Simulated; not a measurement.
# The cost of calculations on Mo4O12

Mo4O12 has 16 atoms, and is taken here with a charge of −1 and with spin multiplicity 2. A run at the HSE06-D4/def2-TZVP level (532 basis functions) took 8.5 s, on one NVIDIA H100 GPU and 2 threads of an AMD EPYC 7R13 (Zen 3), building on an earlier run. Every run below took under a minute.

Neighbour distances: Mo–Mo 3.70 Å, Mo–O 1.69 to 1.89 Å. Single points, computed with an electronic-structure code. Settings: def2-TZVP (532 functions); unrestricted; no search from other starts; density fitting; core potential. Hardware for each run: one NVIDIA H100 GPU and 2 threads of an AMD EPYC 7R13 (Zen 3).

| Method | Energy (hartree) | Wall time | Notes |
| --- | --- | --- | --- |
| PBE-D4 | −1176.13563 | 7.0 s | started from an earlier run |
| HSE06-D4 | −1175.72100 | 8.5 s | started from an earlier run |
| PBE0-D4 | −1175.75861 | 12 s |  |

No ratio to PBE-D4 is drawn for HSE06-D4 or PBE0-D4, because of different settings or a start from an earlier run.

The HSE06-D4 run was launched with `dft run in.yaml --threads 2 --pin off --events-out ev --progress --plain --max-ram 31744MiB --backend cuda --devices 0, --max-vram 18GiB`.

Each time is the wall time of a single run on a shared host, where other jobs can slow it. Other jobs may have used the GPU too. The program was a development build of December 2026, and later builds may differ in speed. The results hold for the settings shown, and need not be converged.
